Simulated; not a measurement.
What PBE and r²SCAN cost for Mn3AuN

The system is a crystal of composition Mn3AuN. A run at the r²SCAN level (5 atoms, 10×10×10 k mesh) finished in 19 s, on 1 thread of an Arm Neoverse V2.

Cell: 5 atoms, space group Pm-3m, edges of 3.823 Å, angles of 90°, 11.17 Å³ per atom. Single points with forces and stress, run with an electronic-structure code. Settings: a 10×10×10 k mesh; no spin polarisation. Each run used 1 thread of an Arm Neoverse V2.

Method  Basis        Gap (eV)  Pressure (GPa)  Wall time
PBE     PAW, 420 eV  none      −2.1            6.7 s
r²SCAN  PAW, 500 eV  none      −8.1            19 s

No cost ratio is given, since the runs differ in settings.

The r²SCAN run was launched with:
    dft run input.yaml --threads 1 --pin off --max-ram 2560MiB --backend cpu --events-out ev --progress --plain --runs-dir out

Each time is the wall time of a single run on a host shared with other jobs, which makes it rough. The times of the program are those of a development build of December 2026. Results belong to these settings; their convergence is not shown here.
